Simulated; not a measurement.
# Timings for C2H6O2SW: PBE, CCSD(T) and more

C2H6O2SW has 12 atoms, and is taken here with a charge of +1 and with spin multiplicity 2. A run at the CCSD(T)/def2-TZVPP level (306 basis functions) finished in 48 s, on one NVIDIA H100 GPU and 1 thread of an AMD EPYC 7R13 (Zen 3). Every run below took under a minute.

Neighbour distances include: W–S 2.14 Å, W–O 1.70 to 1.85 Å, W–C 2.10 Å, C–O 1.40 Å. The geometry need not be a minimum. Single points, computed with an electronic-structure code. Settings: unrestricted; core potential. Each one ran with one NVIDIA H100 GPU and 1 thread of an AMD EPYC 7R13 (Zen 3).

| Method | Basis | Energy (hartree) | Correlation energy (hartree) | Wall time | Notes |
| --- | --- | --- | --- | --- | --- |
| PBE | def2-TZVP (237 functions) | −695.10802 | – | 11 s |  |
| r²SCAN | def2-TZVP (237 functions) | −695.38423 | – | 12 s |  |
| B3LYP | def2-TZVP (237 functions) | −695.52692 | – | 6.5 s |  |
| PBE0 | def2-TZVP (237 functions) | −695.06904 | – | 9.5 s |  |
| ωB97M-V | def2-TZVP (237 functions) | −695.26140 | – | 14 s |  |
| B2PLYP | def2-TZVP (237 functions) | −694.99081 | – | 9.5 s | 13 frozen orbitals |
| MP2 | def2-QZVPP (559 functions) | −694.10365 | −1.28735 | 19 s | 13 frozen orbitals |
| CCSD(T) | def2-TZVPP (306 functions) | −694.09183 | −1.29896 | 48 s | 13 frozen orbitals |

No ratio to PBE/def2-TZVP is drawn for the higher levels, because of different settings or searches for a lower state. ⟨S²⟩ of the unrestricted determinant reaches 1.01, against 0.75 for a pure spin state.

The CCSD(T)/def2-TZVPP run was launched with `dft run in.yaml --threads 1 --pin off --events-out ev --progress --plain --max-ram 24576MiB --backend cuda --devices 0, --max-vram 18GiB`.

Times are wall-clock times, each measured once on a host shared with other jobs, which makes it rough. Other jobs may have used the GPU too. The times of the program are those of a development build of December 2026. Unless noted, its times include a search for a lower state from other starts. Results belong to these settings; their convergence is not shown here.
